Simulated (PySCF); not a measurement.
# C5H14PSi: results and run times by method

C5H14PSi (SMILES C=CC[PH+](C)C[SiH3]) has 21 atoms, and is taken here with a charge of +1 and with spin multiplicity 1. An NMR calculation at the PBE0/pcSseg-1 level (203 basis functions) finished in 54 s in PySCF, on 1 thread of an Arm Neoverse N1.

Neighbour distances include: C–P 1.79 to 1.82 Å, Si–C 1.92 Å, C–C 1.33 to 1.50 Å, P–H 1.41 Å. NMR calculations, run with PySCF 2.14.0 (with in-house routines). Settings: pcSseg-1 (203 functions); density fitting. Each run used 1 thread of an Arm Neoverse N1.

| Method | Mean C shielding (ppm) | Mean H shielding (ppm) | HOMO–LUMO gap (eV) | Wall time | Notes |
| --- | --- | --- | --- | --- | --- |
| PBE0 | 123.7 | 27.62 | 7.51 | 54 s | continuum solvent, tetrahydrofuran |
| ωB97X-D | 123.8 | 27.79 | 11.08 | 71 s |  |

No cost ratio is given, since the runs differ in settings.

Times are wall-clock times, each measured once on a host shared with other jobs, which makes it rough. Results belong to these settings; their convergence is not shown here.
